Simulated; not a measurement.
# ZnSi2NH7 at 2 levels of theory: results, times and hardware

ZnSi2NH7 has 11 atoms, and is taken here as neutral and with spin multiplicity 1. A run at the r²SCAN-D4/def2-SVP level (116 basis functions) finished in 3.3 s, on 2 threads of an Arm Neoverse V2. Every run below took under ten seconds.

Neighbour distances include: Zn–Si 2.87 Å, Si–Si 2.29 Å, Si–N 1.76 Å, Si–H 1.47 to 1.49 Å. Single points, computed with an electronic-structure code. Each run used 2 threads of an Arm Neoverse V2.

| Method | Basis | Energy (hartree) | HOMO–LUMO gap (eV) | Wall time | Notes |
| --- | --- | --- | --- | --- | --- |
| r²SCAN-D4 | def2-SVP (116 functions) | −2416.74201 | 3.37 | 3.3 s | no search from other starts |
| HF | STO-3G (48 functions) | −2386.20772 | – | 4.2 s |  |

No ratio is drawn from the two times, since the runs differ in settings.

The r²SCAN-D4/def2-SVP run was launched with `dft run input.yaml --threads 2 --pin off --max-ram 4350MiB --events-out events.jsonl --progress --plain --runs-dir runs`.

Times are wall-clock times, each measured once on a host shared with other jobs, which makes it rough. The program was a development build of December 2026, and later builds may differ in speed. Unless noted, its times include a search for a lower state from other starts. The results hold for the settings shown, and need not be converged.
